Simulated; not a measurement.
# What PBEsol and HSE06 cost for Si19N23

The system is a supercell of composition Si19N23 with a charge of −2 per cell. A run at the HSE06 level (42 atoms, 1×1×1 shifted k mesh) took 73 s, on 7 threads of an Arm Neoverse V2.

Cell: 42 atoms, edges of 7.625, 7.625 and 8.731 Å, angles of 90°, 90° and 120°, 10.47 Å³ per atom. Single point with forces, populations and analysis of states, run with an electronic-structure code. Settings: plane waves to 420 eV with PAW; a 1×1×1 shifted k mesh; spin-polarised; symmetry off. HSE06 took 73 s on 7 threads of an Arm Neoverse V2. Result: gap 1.70 eV, largest force 0.286 eV/Å, net moment 1.00 μB.

At one k point in this cell, the results of HSE06 may be off.

Starting cell: 42 atoms, edges of 7.625, 7.625 and 8.731 Å, angles of 90°, 90° and 120°, 10.47 Å³ per atom. Its atoms' positions may differ from those above. Relaxation of the atoms, computed with an electronic-structure code. Further output: populations. Settings: plane waves to 420 eV with PAW; a 1×1×1 shifted k mesh; spin-polarised; symmetry off. PBEsol took 50 s on 7 threads of an Arm Neoverse V2. Result: gap 0.70 eV, net moment 1.00 μB.

The HSE06 run was launched with `dft run in.yaml --threads 7 --pin off --max-ram 13300MiB --runs-dir r --events-out ev --progress --plain`.

Times are wall-clock times, each measured once on a host shared with other jobs, which makes it rough. The times of the program are those of a development build of December 2026. With spin, its times can include a search for a lower state. Gaps lie between the cell's highest filled and lowest empty level on the k mesh. The 1×1×1 mesh is coarse, and a denser one would cost more. The results hold for the settings shown, and need not be converged.
